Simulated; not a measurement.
# How long does PBE0 take for Si3H8O?

Si3H8O (SMILES [SiH3]O[SiH2][SiH3]) has 12 atoms, and is taken here as neutral and with spin multiplicity 3, which need not be its ground state. A run at the PBE0/def2-TZVPD level (241 basis functions) took 43 s, on 2 threads of an Intel Xeon at 2.5 GHz (Skylake/Cascade Lake). Every run below took under a minute.

Neighbour distances: Si–Si 2.34 Å, Si–O 1.66 to 1.67 Å, Si–H 1.49 to 1.50 Å. Single point, computed with an electronic-structure code. Settings: def2-TZVPD (241 functions); unrestricted. PBE0 took 43 s on 2 threads of an Intel Xeon at 2.5 GHz (Skylake/Cascade Lake). Result: energy −947.98214 hartree.

Another geometry was used too. Neighbour distances: Si–Si 2.30 Å, Si–O 1.61 to 1.63 Å, Si–H 1.46 to 1.47 Å. Single point, run with an electronic-structure code. Settings: def2-SVP (108 functions); unrestricted; no search from other starts. r²SCAN-D4 took 7.2 s on 2 threads of an Intel Xeon at 2.5 GHz (Skylake/Cascade Lake). Result: energy −947.90187 hartree.

The PBE0/def2-TZVPD run was launched with `dft run input.yaml --threads 2 --pin off --max-ram 4350MiB --events-out events.jsonl --progress --plain --runs-dir runs`.

Times are wall-clock times, each measured once on a shared host, where other jobs can slow it. The times of the program are those of a development build of December 2026. Unless noted, its times include a search for a lower state from other starts. Results belong to these settings; their convergence is not shown here.
